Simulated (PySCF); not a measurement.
# How long does PBE0 take for C6H7N3?

C6H7N3 (SMILES C=Cc1nnncc1C) has 16 atoms, and is taken here as neutral and with spin multiplicity 1. An NMR calculation at the PBE0/pcSseg-1 level (188 basis functions) took 23 s in PySCF, on 1 thread of an Arm Neoverse V2. Every run below took under five minutes.

Neighbour distances: N–N 1.28 to 1.29 Å, C–N 1.32 to 1.34 Å, C–C 1.33 to 1.49 Å, C–H 1.08 to 1.09 Å. NMR calculations, run with PySCF 2.14.0 (with in-house routines). Settings: density fitting.
- KT2 (pcSseg-1, 188 functions): 33 s on 1 thread of an Arm Neoverse V2; mean C shielding 73.1 ppm, mean H shielding 26.43 ppm, HOMO–LUMO gap 2.57 eV
- PBE0 (pcSseg-1, 188 functions; also field gradients and a triplet excitation): 23 s on 1 thread of an Arm Neoverse V2; mean C shielding 65.3 ppm, mean H shielding 26.29 ppm, HOMO–LUMO gap 4.74 eV
- X3LYP (def2-SVPD, 236 functions): 67 s on 1 thread of an Intel Xeon Platinum 8488C (Sapphire Rapids); mean C shielding 76.9 ppm, mean H shielding 26.58 ppm, HOMO–LUMO gap 4.31 eV

No ratio to KT2/pcSseg-1 is drawn for PBE0/pcSseg-1 or X3LYP/def2-SVPD, since the runs differ in hardware or settings.

Each time is the wall time of a single run on a host shared with other jobs, which makes it rough. Results belong to these settings; their convergence is not shown here.
